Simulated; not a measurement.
# The cost of calculations on BSi2H4Cl

BSi2H4Cl has 8 atoms, and is taken here as neutral and with spin multiplicity 1. A run at the r²SCAN-D4/def2-SVP level (88 basis functions) finished in 1.6 s, on 1 thread of an Intel Xeon 6975P-C (Granite Rapids). Every run below took under ten seconds.

Neighbour distances include: Si–Cl 2.44 Å, Si–Si 2.28 Å, B–Cl 1.94 Å, B–Si 1.96 Å. Single points, run with an electronic-structure code. Each run used 1 thread of an Intel Xeon 6975P-C (Granite Rapids).
- r²SCAN-D4 (def2-SVP, 88 functions; no search from other starts): 1.6 s; energy −1065.91331 hartree, HOMO–LUMO gap 1.49 eV
- HF (STO-3G, 36 functions): 0.16 s; energy −1052.43112 hartree

No cost ratio is given, since the runs differ in settings.

The r²SCAN-D4/def2-SVP run was launched with `dft run input.yaml --threads 1 --pin off --max-ram 2610MiB --events-out events.jsonl --progress --plain --runs-dir runs`.

Times are wall-clock times, each measured once on a shared host, where other jobs can slow it. The times of the program are those of a development build of December 2026. Unless noted, its times include a search for a lower state from other starts. Results belong to these settings; their convergence is not shown here.
